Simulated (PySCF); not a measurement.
The cost of calculations on C3H10Si2

C3H10Si2 (SMILES C=CC[SiH2][SiH3]) has 15 atoms, and is taken here as neutral and with spin multiplicity 1. An NMR calculation at the PBE0/pcSseg-1 level (149 basis functions) took 14 s in PySCF, on 1 thread of an Intel Xeon 6975P-C (Granite Rapids). Every run below took under a minute.

Neighbour distances include: Si–Si 2.31 Å, Si–C 1.92 Å, C–C 1.32 to 1.48 Å, Si–H 1.46 to 1.47 Å. NMR calculations, computed with PySCF 2.14.0 (with in-house routines). Settings: density fitting. Each run used 1 thread of an Intel Xeon 6975P-C (Granite Rapids).

Method   Basis                     Mean C shielding (ppm)  Mean H shielding (ppm)  HOMO–LUMO gap (eV)  Wall time  Notes
PBE0     pcSseg-1 (149 functions)  91.6                    27.86                   7.08                14 s       also field gradients and fields on a grid
X3LYP    6-31G (73 functions)      110.2                   29.52                   7.09                4.0 s
ωB97X-D  6-31G* (98 functions)     111.2                   28.65                   10.74               6.9 s

No ratio to PBE0/pcSseg-1 is drawn for X3LYP/6-31G or ωB97X-D/6-31G*, since the runs differ in settings.

Times are wall-clock times, each measured once on a shared host, where other jobs can slow it. The results hold for the settings shown, and need not be converged.
